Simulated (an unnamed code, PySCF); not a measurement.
# How long does CCSD(T) take for Cl2?

Cl2 has 2 atoms, and is taken here with a charge of −1 and with spin multiplicity 2. A run at the CCSD(T)/aug-cc-pVTZ level (100 basis functions) took 95 s in PySCF, on 1 thread of an Arm Neoverse V1.

No bond of normal length joins Cl and Cl, which come within 2.65 Å. Single points, run with the unnamed code. Settings: def2-TZVPP (84 functions); unrestricted. Hardware for each run: 1 thread of an Arm Neoverse V2.

| Method | Energy (hartree) | Correlation energy (hartree) | Notes |
| --- | --- | --- | --- |
| BLYP | −920.48320 | – |  |
| PBE | −920.10765 | – |  |
| r²SCAN | −920.42185 | – |  |
| HF | −919.05763 | – |  |
| B3LYP | −920.51721 | – |  |
| PBE0-D4 | −920.17735 | – |  |
| ωB97M-V | −920.42827 | – |  |
| B2PLYP | −920.21774 | – | 10 frozen orbitals |
| MP2 | −919.43885 | −0.38122 | 10 frozen orbitals |
| RPA@PBE | −919.67645 | −0.64214 | 10 frozen orbitals |

No ratio to PBE is drawn for the higher levels, because of searches for a lower state.

Another geometry was used too. No bond of normal length joins Cl and Cl, which come within 2.66 Å. Single points, run with PySCF 2.14.0 (with in-house routines). Settings: unrestricted.

| Method | Basis | Energy (hartree) | Correlation energy (hartree) | Wall time | Hardware | Notes |
| --- | --- | --- | --- | --- | --- | --- |
| PBE-D3(BJ) | ma-def2-TZVP (82 functions) | −920.11892 | – | 2.1 s | 1 thread, Arm Neoverse N1 | density fitting |
| HF | aug-cc-pVTZ (100 functions) | −919.08034 | – | 0.39 s | 1 thread, Arm Neoverse V1 | density fitting |
| HSE06 | ma-def2-TZVP (82 functions) | −920.22133 | – | 2.7 s | 1 thread, Arm Neoverse N1 | density fitting |
| MP2 | aug-cc-pVTZ (100 functions) | −919.47513 | −0.39477 | 2.8 s | 1 thread, Arm Neoverse V1 | 10 frozen orbitals |
| CCSD(T) | aug-cc-pVTZ (100 functions) | −919.52683 | −0.44646 | 95 s | 1 thread, Arm Neoverse V1 | 10 frozen orbitals |

No ratio to PBE-D3(BJ)/ma-def2-TZVP is drawn for HSE06/ma-def2-TZVP, MP2/aug-cc-pVTZ or CCSD(T)/aug-cc-pVTZ, because of different hardware or settings or a very short run. MP2/aug-cc-pVTZ gives 88 % of the correlation energy of CCSD(T)/aug-cc-pVTZ.

The RPA@PBE/def2-TZVPP run was launched with `dft run molecule.yaml --threads 1 --pin off --max-ram 3480MiB --events-out events.jsonl --progress --plain --runs-dir runs`.

Each time is the wall time of a single run on a host shared with other jobs, which makes it rough. Results belong to these settings; their convergence is not shown here.
